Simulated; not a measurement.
# The cost of calculations on Na5Li3F8

The system is a periodic cell of composition Na5Li3F8. A run at the HSE06 level (64 atoms, 1×1×1 shifted k mesh) finished in 15 s, on one NVIDIA GB300 GPU and 8 threads of an Arm Neoverse V2. Every run below took under a minute.

Cell: 64 atoms, space group P1, edges of 8.871 Å, angles of 90°, 10.91 Å³ per atom. Single point with forces, populations and analysis of states, computed with an electronic-structure code. Settings: plane waves to 420 eV with PAW; a 1×1×1 shifted k mesh; no spin polarisation; symmetry off. HSE06 took 15 s on one NVIDIA GB300 GPU and 8 threads of an Arm Neoverse V2. Result: gap 9.62 eV, largest force 0.039 eV/Å.

Starting cell: 64 atoms, space group P1, edges of 8.787 Å, angles of 90°, 10.60 Å³ per atom. Relaxation of the atoms and part of the cell, computed with an electronic-structure code. Further output: populations. Settings: plane waves to 420 eV with PAW; a 1×1×1 shifted k mesh; no spin polarisation; symmetry off. PBEsol took 9.8 s on one NVIDIA GB300 GPU and 8 threads of an Arm Neoverse V2. Result: relaxed volume 10.91 Å³/atom, gap 7.28 eV.

The HSE06 run was launched with `dft run in.yaml --threads 8 --pin off --max-ram 118750MiB --runs-dir r --events-out ev --progress --plain --backend cuda --devices 0,`.

Each time is the wall time of a single run on a shared host, where other jobs can slow it. Other jobs may have used the GPU too. The program was a development build of December 2026, and later builds may differ in speed. Gaps are read on the k mesh, which can miss the band edges. The 1×1×1 mesh is coarse, and a denser one would cost more. Results belong to these settings; their convergence is not shown here.
